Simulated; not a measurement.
# Ge2SiNH9: results and run times by method

Ge2SiNH9 (SMILES [NH2][GeH]([SiH3])[GeH3]) has 13 atoms, and is taken here as neutral and with spin multiplicity 1. A run at the CCSD(T)/def2-SVP level (141 basis functions) took 47 s, on 2 threads of an Arm Neoverse V2.

Neighbour distances include: Ge–Ge 2.43 Å, Ge–Si 2.40 Å, Ge–N 1.85 Å, Ge–H 1.54 Å. Single points, run with an electronic-structure code. Hardware for each run: 2 threads of an Arm Neoverse V2.

| Method | Basis | Energy (hartree) | Correlation energy (hartree) | Wall time | Notes |
| --- | --- | --- | --- | --- | --- |
| MP2 | def2-TZVPP (295 functions) | −4500.27690 | −0.87383 | 14 s | 24 frozen orbitals |
| CCSD(T) | def2-SVP (141 functions) | −4499.51691 | −0.81707 | 47 s | 24 frozen orbitals |

No ratio is drawn from the two times, since the runs differ in settings.

Another geometry was used too. Neighbour distances include: Ge–Ge 2.40 Å, Ge–Si 2.37 Å, Ge–N 1.84 Å, Ge–H 1.50 to 1.53 Å. Single point, run with an electronic-structure code. Settings: def2-SVP (141 functions); no search from other starts. r²SCAN-D4 took 3.3 s on 2 threads of an Arm Neoverse V2. Result: energy −4502.93832 hartree, HOMO–LUMO gap 4.99 eV.

The CCSD(T)/def2-SVP run was launched with `dft run input.yaml --threads 2 --pin off --max-ram 5220MiB --events-out events.jsonl --progress --plain --runs-dir runs`.

Each time is the wall time of a single run on a shared host, where other jobs can slow it. The program was a development build of December 2026, and later builds may differ in speed. Unless noted, its times include a search for a lower state from other starts. The results hold for the settings shown, and need not be converged.
